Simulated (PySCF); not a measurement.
# The cost of calculations on C6H14AsB

C6H14AsB (SMILES CC(C)(B[AsH2])C1CC1) has 22 atoms, and is taken here as neutral and with spin multiplicity 1. A run at the B3LYP/def2-SVP level (200 basis functions) needed 30 s in PySCF, on 1 thread of an Intel Xeon Platinum 8259CL (Cascade Lake). Every run below took under a minute.

Neighbour distances include: B–As 1.99 Å, C–C 1.50 to 1.54 Å, B–C 1.59 Å, As–H 1.50 Å. NMR calculation, computed with PySCF 2.14.0 (with in-house routines). Settings: 6-31G* (158 functions); density fitting. ωB97X-D took 59 s on 1 thread of an Intel Xeon Platinum 8259CL (Cascade Lake). Result: mean C shielding 179.8 ppm, mean H shielding 30.82 ppm, HOMO–LUMO gap 9.62 eV.

The geometry is the same as above. Single point, run with PySCF 2.14.0 (with in-house routines). Settings: def2-SVP (200 functions); density fitting. B3LYP took 30 s on 1 thread of an Intel Xeon Platinum 8259CL (Cascade Lake). Result: energy −2497.31857 hartree, HOMO–LUMO gap 5.47 eV, dipole 0.92 D.

Each time is the wall time of a single run on a host shared with other jobs, which makes it rough. The results hold for the settings shown, and need not be converged.
